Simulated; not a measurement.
Timings for C2HFGa: HF and r²SCAN

C2HFGa (SMILES [CH][C][Ga].[F]) has 5 atoms, and is taken here as neutral and with spin multiplicity 2. A run at the r²SCAN-D4/def2-SVP level (79 basis functions) finished in 5.7 s, on 1 thread of an Arm Neoverse V2. Every run below took under a minute.

Neighbour distances: Ga–C 2.09 Å, C–C 1.21 Å, C–H 1.08 Å. No bond of normal length joins C2HGa and F, which come within 1.61 Å. Single points, computed with an electronic-structure code. Settings: unrestricted. Each one ran with 1 thread of an Arm Neoverse V2.

Method     Basis                    Energy (hartree)  Wall time  Notes
r²SCAN-D4  def2-SVP (79 functions)  −2100.83005       5.7 s      no search from other starts
HF         STO-3G (34 functions)    −2074.24998       15 s

No cost ratio is given, since the runs differ in settings. ⟨S²⟩ of the unrestricted determinant reaches 2.02, against 0.75 for a pure spin state.

The r²SCAN-D4/def2-SVP run was launched with:
    dft run input.yaml --threads 1 --pin off --max-ram 2610MiB --events-out events.jsonl --progress --plain --runs-dir runs

Times are wall-clock times, each measured once on a shared host, where other jobs can slow it. The times of the program are those of a development build of December 2026. Unless noted, its times include a search for a lower state from other starts. Results belong to these settings; their convergence is not shown here.
